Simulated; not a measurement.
The cost of calculations on MgSiH4S

MgSiH4S has 7 atoms, and is taken here as neutral and with spin multiplicity 1. A run at the CCSD(T)/def2-TZVPP level (172 basis functions) finished in 12 s, on 2 threads of an Intel Xeon 6975P-C (Granite Rapids).

Neighbour distances: Si–S 2.14 Å, S–H 1.34 Å, Si–H 1.48 to 1.49 Å. No bond of normal length joins Mg and SiH4S, which come within 3.44 Å. Single points, computed with an electronic-structure code. Settings: def2-TZVPP (172 functions). Hardware for each run: 2 threads of an Intel Xeon 6975P-C (Granite Rapids).

Method     Energy (hartree)  Correlation energy (hartree)  HOMO–LUMO gap (eV)  Wall time  Notes
PBE-D4     −889.74809        –                             –                   0.95 s
r²SCAN-D4  −890.10684        –                             –                   1.8 s
B3LYP-D4   −890.27539        –                             –                   1.2 s
PBE0-D4    −889.83082        –                             4.46                1.4 s
ωB97M-V    −890.13204        –                             –                   3.7 s
CCSD(T)    −889.01429        −0.57351                      –                   12 s       11 frozen orbitals

On like hardware and at like settings, ωB97M-V took about 2.0 times as long as r²SCAN-D4, and CCSD(T) about 6.6 times.

The CCSD(T) run was launched with:
    dft run in.yaml --threads 2 --pin off --events-out ev --progress --plain --max-ram 4352MiB

Each time is the wall time of a single run on a shared host, where other jobs can slow it. The program was a development build of December 2026, and later builds may differ in speed. Unless noted, its times include a search for a lower state from other starts. The results hold for the settings shown, and need not be converged.
